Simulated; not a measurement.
# What PBE and CCSD(T) cost for Ge3O2

Ge3O2 has 5 atoms, and is taken here as neutral and with spin multiplicity 1. A run at the CCSD(T)/def2-SVP level (124 basis functions) took 18 s, on 4 threads of an Arm Neoverse V2, building on an earlier run. Every run below took under a minute.

Neighbour distances: Ge–Ge 2.58 to 2.72 Å, Ge–O 1.64 to 1.87 Å. Single points, computed with an electronic-structure code. Settings: no search from other starts. Each one ran with 4 threads of an Arm Neoverse V2.

| Method | Basis | Energy (hartree) | Correlation energy (hartree) | HOMO–LUMO gap (eV) | Dipole (D) | Wall time | Notes |
| --- | --- | --- | --- | --- | --- | --- | --- |
| PBE-D4 | def2-TZVP (206 functions) | −6380.48205 | – | 1.00 | 2.76 | 2.6 s | started from an earlier run; also forces |
| r²SCAN-D4 | def2-TZVP (206 functions) | −6381.44572 | – | 1.23 | – | 4.8 s | started from an earlier run |
| HF | STO-3G (64 functions) | −6302.81531 | – | 7.83 | – | 0.45 s |  |
| LC-ωPBE | def2-TZVP (206 functions) | −6380.57051 | – | 6.64 | – | 2.9 s | started from an earlier run |
| PBE0-D4 | def2-TZVP (206 functions) | −6380.59759 | – | 2.52 | – | 5.5 s | started from an earlier run |
| ωB97X-V | def2-TZVP (206 functions) | −6380.89012 | – | 6.33 | – | 9.5 s | started from an earlier run |
| MP2 | def2-TZVP (206 functions) | −6377.05080 | −1.19267 | – | – | 6.5 s | 29 frozen orbitals; started from an earlier run |
| CCSD(T) | def2-SVP (124 functions) | −6375.92233 | −1.06091 | – | – | 18 s | 29 frozen orbitals; started from an earlier run |

No ratio to PBE-D4/def2-TZVP is drawn for the higher levels, since the runs differ in settings.

The CCSD(T)/def2-SVP run was launched with `dft run in.yaml --threads 4 --pin off --events-out ev --progress --plain --max-ram 4787MiB`.

Times are wall-clock times, each measured once on a shared host, where other jobs can slow it. The program was a development build of December 2026, and later builds may differ in speed. The results hold for the settings shown, and need not be converged.
